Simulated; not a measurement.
# How long does CCSD(T) take for C7H6BN?

C7H6BN (SMILES C=CC1=CC=CB1C#N) has 15 atoms, and is taken here as neutral and with spin multiplicity 1. A run at the CCSD(T)/def2-SVP level (156 basis functions) finished in 4.4 min, on 2 threads of an AMD EPYC (Zen 3). Every run below took under five minutes.

Neighbour distances: C–N 1.16 Å, C–C 1.35 to 1.50 Å, B–C 1.54 to 1.61 Å, C–H 1.09 to 1.10 Å. Single points, run with an electronic-structure code. Each one ran with 2 threads of an AMD EPYC (Zen 3).

| Method | Basis | Energy (hartree) | Correlation energy (hartree) | Wall time | Notes |
| --- | --- | --- | --- | --- | --- |
| MP2 | def2-TZVPP (363 functions) | −349.12950 | −1.35894 | 78 s | 9 frozen orbitals |
| CCSD(T) | def2-SVP (156 functions) | −348.61914 | −1.23425 | 4.4 min | 9 frozen orbitals |

No cost ratio is given, since the runs differ in settings.

Another geometry was used too. Neighbour distances: C–N 1.15 Å, C–C 1.33 to 1.47 Å, B–C 1.51 to 1.60 Å, C–H 1.08 to 1.09 Å. Single point, computed with an electronic-structure code. Settings: def2-SVP (156 functions); no search from other starts. r²SCAN-D4 took 9.9 s on 2 threads of an AMD EPYC (Zen 3). Result: energy −349.41137 hartree, HOMO–LUMO gap 1.21 eV.

The CCSD(T)/def2-SVP run was launched with `dft run input.yaml --threads 2 --pin off --max-ram 5220MiB --events-out events.jsonl --progress --plain --runs-dir runs`.

Times are wall-clock times, each measured once on a host shared with other jobs, which makes it rough. The times of the program are those of a development build of December 2026. Unless noted, its times include a search for a lower state from other starts. The results hold for the settings shown, and need not be converged.
